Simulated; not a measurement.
# C6H9NSi: results and run times by method

C6H9NSi (SMILES C=Cc1[nH]ccc1[SiH3]) has 17 atoms, and is taken here as neutral and with spin multiplicity 1. A run at the CCSD(T)/def2-SVP level (161 basis functions) finished in 99 s, on 2 threads of an Arm Neoverse V2. Every run below took under five minutes.

Neighbour distances include: Si–C 1.86 Å, C–N 1.37 to 1.38 Å, C–C 1.34 to 1.45 Å, Si–H 1.49 Å. Single points, computed with an electronic-structure code. Each run used 2 threads of an Arm Neoverse V2.

| Method | Basis | Energy (hartree) | Correlation energy (hartree) | Wall time | Notes |
| --- | --- | --- | --- | --- | --- |
| MP2 | def2-TZVPP (385 functions) | −577.20341 | −1.29055 | 27 s | 12 frozen orbitals |
| CCSD(T) | def2-SVP (161 functions) | −576.66479 | −1.16706 | 99 s | 12 frozen orbitals |

No cost ratio is given, since the runs differ in settings.

Another geometry was used too. Neighbour distances include: Si–C 1.87 Å, C–N 1.36 to 1.37 Å, C–C 1.33 to 1.44 Å, Si–H 1.46 to 1.47 Å. Single point, computed with an electronic-structure code. Settings: def2-SVP (161 functions); no search from other starts. r²SCAN-D4 took 5.1 s on 2 threads of an Arm Neoverse V2. Result: energy −577.77597 hartree, HOMO–LUMO gap 3.67 eV.

The CCSD(T)/def2-SVP run was launched with `dft run input.yaml --threads 2 --pin off --max-ram 5220MiB --events-out events.jsonl --progress --plain --runs-dir runs`.

Times are wall-clock times, each measured once on a host shared with other jobs, which makes it rough. The program was a development build of December 2026, and later builds may differ in speed. Unless noted, its times include a search for a lower state from other starts. The results hold for the settings shown, and need not be converged.
